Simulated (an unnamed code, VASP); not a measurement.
# How long does r²SCAN take for Tl3PS4?

The system is a crystal of composition Tl3PS4. A relaxation of cell and atoms at the r²SCAN+rVV10 level (8 atoms, 6×6×4 k mesh) needed 72 s in the unnamed code, on 4 threads of an Arm Neoverse V2.

Starting cell: 8 atoms, space group C2/m, edges of 7.447, 7.447 and 6.521 Å, angles of 97.2°, 97.2° and 29.6°, 22.13 Å³ per atom. Relaxation of cell and atoms, run with the unnamed code. Settings: plane waves to 500 eV with PAW; a 6×6×4 k mesh; no spin polarisation. r²SCAN+rVV10 took 72 s on 4 threads of an Arm Neoverse V2. Result: relaxed volume 22.75 Å³/atom, gap 0.34 eV.

The cell is the same as at the start above. Single point with forces and stress, computed with VASP 6.6.1. Settings: plane waves to 500 eV with PAW (P, S, Tl_d); a 6×6×4 k mesh; no spin polarisation; PBEsol. Result: no gap, pressure 0.0 GPa, largest force 0.011 eV/Å.

The r²SCAN+rVV10 run was launched with `dft run input.yaml --threads 4 --pin off --max-ram 4608MiB --backend cpu --events-out ev --progress --plain --runs-dir out`.

Times are wall-clock times, each measured once on a host shared with other jobs, which makes it rough. The unnamed code was a development build of December 2026, and later builds may differ in speed. Gaps are read on the k mesh, which can miss the band edges. The results hold for the settings shown, and need not be converged.
